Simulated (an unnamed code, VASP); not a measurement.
# How long does r²SCAN take for YCuCl4?

The system is a crystal of composition YCuCl4. A relaxation of cell and atoms at the r²SCAN+rVV10 level (6 atoms, 4×4×6 k mesh) finished in 98 s in the unnamed code, on 2 threads of an Arm Neoverse V2.

Starting cell: 6 atoms, space group Cmmm, edges of 6.108, 6.108 and 3.801 Å, angles of 90°, 90° and 85.7°, 23.57 Å³ per atom. Relaxation of cell and atoms, computed with the unnamed code. Settings: plane waves to 500 eV with PAW; a 4×4×6 k mesh; no spin polarisation. r²SCAN+rVV10 took 98 s on 2 threads of an Arm Neoverse V2. Result: relaxed volume 23.82 Å³/atom, gap 1.30 eV.

The cell is the same as at the start above. Single point with forces and stress, computed with VASP 6.6.1. Settings: plane waves to 600 eV with PAW (Cl, Cu, Y_sv); a 4×4×6 k mesh; no spin polarisation; PBEsol. Result: gap 0.99 eV, pressure 0.0 GPa, largest force 0.018 eV/Å.

The r²SCAN+rVV10 run was launched with `dft run input.yaml --threads 2 --pin off --max-ram 2211MiB --backend cpu --events-out ev --progress --plain --runs-dir out`.

Each time is the wall time of a single run on a host shared with other jobs, which makes it rough. The unnamed code was a development build of December 2026, and later builds may differ in speed. Gaps are read on the k mesh, which can miss the band edges. The results hold for the settings shown, and need not be converged.
